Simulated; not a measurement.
BGeCl at 11 levels of theory: results, times and hardware

BGeCl has 3 atoms, and is taken here with a charge of +1 and with spin multiplicity 2. A run at the CCSDT(Q)/cc-pVDZ level (59 basis functions) took 55 s, on 1 thread of an Arm Neoverse V1.

Neighbour distances: Ge–Cl 2.26 Å, B–Ge 2.26 Å, B–Cl 2.09 Å. Single points, computed with an electronic-structure code. Settings: unrestricted. Each run used 1 thread of an Arm Neoverse V1.

Method    Basis                   Energy (hartree)  Correlation energy (hartree)  Wall time  Notes
PBE       cc-pVDZ (59 functions)  −2561.09485       –                             4.8 s
r²SCAN    cc-pVDZ (59 functions)  −2561.56934       –                             16 s       also forces
HF        cc-pVDZ (59 functions)  −2559.16322       –                             2.5 s
B3LYP     cc-pVDZ (59 functions)  −2561.69292       –                             3.7 s
ωB97M-V   cc-pVDZ (59 functions)  −2561.48724       –                             19 s       also forces
ωB97X-V   cc-pVDZ (59 functions)  −2561.35451       –                             12 s
B2PLYP    cc-pVDZ (59 functions)  −2561.04171       –                             7.5 s      20 frozen orbitals
MP2       STO-3G (32 functions)   −2530.44131       −0.06111                      0.90 s     20 frozen orbitals; density fitting
RPA@PBE   cc-pVDZ (59 functions)  −2559.57614       −0.45058                      9.0 s      20 frozen orbitals
CCSD(T)   cc-pVDZ (59 functions)  −2559.45641       −0.29319                      15 s       20 frozen orbitals; also forces
CCSDT(Q)  cc-pVDZ (59 functions)  −2559.45913       −0.29591                      55 s       20 frozen orbitals

No ratio to PBE/cc-pVDZ is drawn for the higher levels, because of different settings or searches for a lower state. CCSDT(Q)/cc-pVDZ lies 2.72 millihartree below CCSD(T)/cc-pVDZ.

The CCSDT(Q)/cc-pVDZ run was launched with:
    dft run in.yaml --threads 1 --pin off --events-out ev --progress --plain --max-ram 2393MiB

Times are wall-clock times, each measured once on a shared host, where other jobs can slow it. The program was a development build of December 2026, and later builds may differ in speed. Unless noted, its times include a search for a lower state from other starts. The results hold for the settings shown, and need not be converged.
